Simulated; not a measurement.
# GeN2H6 at 3 levels of theory: results, times and hardware

GeN2H6 has 9 atoms, and is taken here with a charge of −1 and with spin multiplicity 2. A run at the PBE0-D4/def2-TZVPD level (182 basis functions) took 5.5 s, on 4 threads of an Arm Neoverse V1, building on an earlier run. Every run below took under ten seconds.

Neighbour distances: Ge–N 1.84 Å, Ge–H 1.53 Å, N–H 1.01 Å. Single points, run with an electronic-structure code. Settings: def2-TZVPD (182 functions); unrestricted; no search from other starts; started from an earlier run. Each one ran with 4 threads of an Arm Neoverse V1.

| Method | Energy (hartree) | Wall time |
| --- | --- | --- |
| PBE-D4 | −2189.69908 | 3.6 s |
| r²SCAN-D4 | −2190.07365 | 8.0 s |
| PBE0-D4 | −2189.75733 | 5.5 s |

No ratio to PBE-D4 is drawn for r²SCAN-D4 or PBE0-D4, because of a start from an earlier run. The highest filled level lies above zero in at least one run, where the extra charge is then held only by the finite basis.

The PBE0-D4 run was launched with `dft run in.yaml --threads 4 --pin off --events-out ev --progress --plain --max-ram 3916MiB`.

Times are wall-clock times, each measured once on a shared host, where other jobs can slow it. The times of the program are those of a development build of December 2026. The results hold for the settings shown, and need not be converged.
